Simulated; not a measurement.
# The cost of calculations on C10H30Ge4

C10H30Ge4 (SMILES [CH3][Ge]([CH3])([CH3])[Ge]([CH3])([CH3])[Ge]([CH3])([CH3])[Ge]([CH3])([CH3])[CH3]) has 44 atoms, and is taken here as neutral and with spin multiplicity 3, which need not be its ground state. A run at the PBE0-D4/def2-TZVP level (682 basis functions) finished in 20 s, on one NVIDIA H100 GPU and 2 threads of an AMD EPYC 7R13 (Zen 3).

Neighbour distances: Ge–Ge 2.45 Å, Ge–C 1.98 to 1.99 Å, C–H 1.11 Å. Single points, run with an electronic-structure code. Settings: def2-TZVP (682 functions); unrestricted; no search from other starts; density fitting. Hardware for each run: one NVIDIA H100 GPU and 2 threads of an AMD EPYC 7R13 (Zen 3).

| Method | Energy (hartree) | Wall time | Notes |
| --- | --- | --- | --- |
| PBE-D4 | −8705.43341 | 15 s | started from an earlier run |
| PBE0-D4 | −8705.72017 | 20 s |  |

No cost ratio is given, since the runs differ in settings.

The PBE0-D4 run was launched with `dft run in.yaml --threads 2 --pin off --events-out ev --progress --plain --max-ram 32768MiB --backend cuda --devices 0, --max-vram 18GiB`.

Each time is the wall time of a single run on a shared host, where other jobs can slow it. Other jobs may have used the GPU too. The program was a development build of December 2026, and later builds may differ in speed. The results hold for the settings shown, and need not be converged.
